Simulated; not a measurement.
# HfH2O3 at 3 levels of theory: results, times and hardware

HfH2O3 has 6 atoms, and is taken here with a charge of −1 and with spin multiplicity 2. A run at the PBE0-D4/def2-TZVPD level (181 basis functions) took 3.9 s, on 4 threads of an Arm Neoverse V1, building on an earlier run. Every run below took under ten seconds.

Neighbour distances: Hf–O 1.94 to 1.95 Å, O–O 1.52 Å, Hf–H 1.88 Å, O–H 0.96 Å. Single points, computed with an electronic-structure code. Settings: def2-TZVPD (181 functions); unrestricted; no search from other starts; core potential; started from an earlier run. Each one ran with 4 threads of an Arm Neoverse V1.
- PBE-D4: 2.9 s; energy −274.85004 hartree
- r²SCAN-D4: 7.0 s; energy −274.96520 hartree
- PBE0-D4: 3.9 s; energy −274.79190 hartree

No ratio to PBE-D4 is drawn for r²SCAN-D4 or PBE0-D4, because of a start from an earlier run. The highest filled level lies above zero in at least one run, where the extra charge is then held only by the finite basis.

The PBE0-D4 run was launched with `dft run in.yaml --threads 4 --pin off --events-out ev --progress --plain --max-ram 3916MiB`.

Each time is the wall time of a single run on a host shared with other jobs, which makes it rough. The times of the program are those of a development build of December 2026. Results belong to these settings; their convergence is not shown here.
